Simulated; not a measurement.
# What r²SCAN and PBE0 cost for CuInSiH3F

CuInSiH3F has 7 atoms, and is taken here as neutral and with spin multiplicity 3, which need not be its ground state. A run at the PBE0/def2-TZVPD level (214 basis functions) needed 38 s, on 2 threads of an Intel Xeon 6975P-C (Granite Rapids).

Neighbour distances include: Cu–In 2.70 Å, In–F 2.21 Å, Cu–Si 2.24 Å, Cu–F 1.93 Å. Single point, computed with an electronic-structure code. Settings: def2-TZVPD (214 functions); unrestricted; core potential. PBE0 took 38 s on 2 threads of an Intel Xeon 6975P-C (Granite Rapids). Result: energy −2221.36335 hartree.

Another geometry was used too. Neighbour distances include: Cu–In 2.76 Å, In–F 2.35 Å, Cu–Si 2.27 Å, Cu–F 1.91 Å. Single point, run with an electronic-structure code. Settings: def2-SVP (104 functions); unrestricted; no search from other starts; core potential. r²SCAN-D4 took 2.6 s on 2 threads of an Intel Xeon 6975P-C (Granite Rapids). Result: energy −2221.34032 hartree.

The PBE0/def2-TZVPD run was launched with `dft run input.yaml --threads 2 --pin off --max-ram 4350MiB --events-out events.jsonl --progress --plain --runs-dir runs`.

Each time is the wall time of a single run on a host shared with other jobs, which makes it rough. The times of the program are those of a development build of December 2026. Unless noted, its times include a search for a lower state from other starts. Results belong to these settings; their convergence is not shown here.
